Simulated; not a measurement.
# Timings for AlSnSiH4F: HF and r²SCAN

AlSnSiH4F has 8 atoms, and is taken here as neutral and with spin multiplicity 1. A run at the r²SCAN-D4/def2-SVP level (96 basis functions) took 2.1 s, on 1 thread of an Intel Xeon 6975P-C (Granite Rapids). Every run below took under ten seconds.

Neighbour distances include: Sn–Si 2.58 Å, Al–Sn 2.89 Å, Al–F 1.65 Å, Si–H 1.53 Å. Single points, run with an electronic-structure code. Hardware for each run: 1 thread of an Intel Xeon 6975P-C (Granite Rapids).

| Method | Basis | Energy (hartree) | HOMO–LUMO gap (eV) | Wall time | Notes |
| --- | --- | --- | --- | --- | --- |
| r²SCAN-D4 | def2-SVP (96 functions) | −848.18659 | 1.01 | 2.1 s | no search from other starts; core potential |
| HF | STO-3G (54 functions) | −6588.16149 | – | 0.58 s |  |

No ratio is drawn from the two times, since the runs differ in settings.

The r²SCAN-D4/def2-SVP run was launched with `dft run input.yaml --threads 1 --pin off --max-ram 2610MiB --events-out events.jsonl --progress --plain --runs-dir runs`.

Each time is the wall time of a single run on a host shared with other jobs, which makes it rough. The program was a development build of December 2026, and later builds may differ in speed. Unless noted, its times include a search for a lower state from other starts. The results hold for the settings shown, and need not be converged.
